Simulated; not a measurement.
# CF3: results and run times by method

CF3 has 4 atoms, and is taken here with a charge of +1 and with spin multiplicity 3, which need not be its ground state. A run at the RPA@PBE/cc-pVDZ level (56 basis functions) finished in 5.5 s, on 1 thread of an AMD EPYC 7R13 (Zen 3). Every run below took under a minute.

Neighbour distances: C–F 1.31 Å. Single points, run with an electronic-structure code. Settings: cc-pVDZ (56 functions); unrestricted. Hardware for each run: 1 thread of an AMD EPYC 7R13 (Zen 3).

| Method | Energy (hartree) | Correlation energy (hartree) | Wall time | Notes |
| --- | --- | --- | --- | --- |
| PBE | −336.72612 | – | 3.6 s |  |
| r²SCAN | −336.89535 | – | 7.0 s |  |
| HF | −335.58210 | – | 2.3 s |  |
| B3LYP | −337.01612 | – | 1.6 s |  |
| PBE0 | −336.69422 | – | 1.5 s |  |
| ωB97M-V | −336.92564 | – | 6.5 s |  |
| B2PLYP | −336.75728 | – | 21 s | 4 frozen orbitals |
| RPA@PBE | −336.54624 | −1.05980 | 5.5 s | 4 frozen orbitals |

No ratio to PBE is drawn for the higher levels, because of searches for a lower state.

Another geometry was used too. Neighbour distances: C–F 1.24 to 1.38 Å. Single points, computed with an electronic-structure code. Settings: def2-TZVPP; unrestricted. Hardware for each run: 2 threads of a virtual AMD Turin (Zen 5).

| Method | Energy (hartree) | Correlation energy (hartree) | Wall time | Notes |
| --- | --- | --- | --- | --- |
| PBE-D4 | −336.85621 | – | 2.4 s |  |
| CCSD(T) | −336.61727 | −0.88394 | 55 s | 4 frozen orbitals |

No cost ratio is given, since the runs differ in settings. The T1 diagnostic reaches 0.058, so coupled cluster is less dependable here than usual.

The RPA@PBE/cc-pVDZ run was launched with `dft run in.yaml --threads 1 --pin off --events-out ev --progress --plain --max-ram 4096MiB --backend cpu`.

Each time is the wall time of a single run on a shared host, where other jobs can slow it. The times of the program are those of a development build of December 2026. Unless noted, its times include a search for a lower state from other starts. Results belong to these settings; their convergence is not shown here.
